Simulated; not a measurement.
# What PBE and r²SCAN cost for NaPd3B

The system is a crystal of composition NaPd3B. A relaxation of cell and atoms at the r²SCAN level (10 atoms, 7×7×6 k mesh) finished in 3.5 min, on 2 threads of an Arm Neoverse V1, building on an earlier run. Every run below took under five minutes.

Starting cell: 10 atoms, space group P6/mmm, edges of 5.484, 5.484 and 5.441 Å, angles of 90°, 90° and 60°, 14.17 Å³ per atom. Relaxation of cell and atoms, run with an electronic-structure code. Further output: DOS, Bader charges, populations and fields on a grid. Settings: plane waves to 500 eV with PAW; a 7×7×6 k mesh; no spin polarisation; started from an earlier run. r²SCAN took 3.5 min on 2 threads of an Arm Neoverse V1. Result: relaxed volume 14.75 Å³/atom, no gap.

Starting cell: 10 atoms, space group P6/mmm, edges of 5.521, 5.521 and 5.479 Å, angles of 90°, 90° and 60°, 14.46 Å³ per atom. Relaxation of cell and atoms, computed with an electronic-structure code. Further output: DOS, Bader charges, populations and fields on a grid. Settings: plane waves to 420 eV with PAW; a 6×6×6 k mesh; no spin polarisation; started from an earlier run. PBE took 93 s on 2 threads of an Arm Neoverse V2. Result: relaxed volume 15.14 Å³/atom, no gap.

The r²SCAN run was launched with `dft run input.yaml --threads 2 --pin off --max-ram 2560MiB --backend cpu --events-out ev --progress --plain --runs-dir out`.

Each time is the wall time of a single run on a host shared with other jobs, which makes it rough. The times of the program are those of a development build of December 2026. The results hold for the settings shown, and need not be converged.
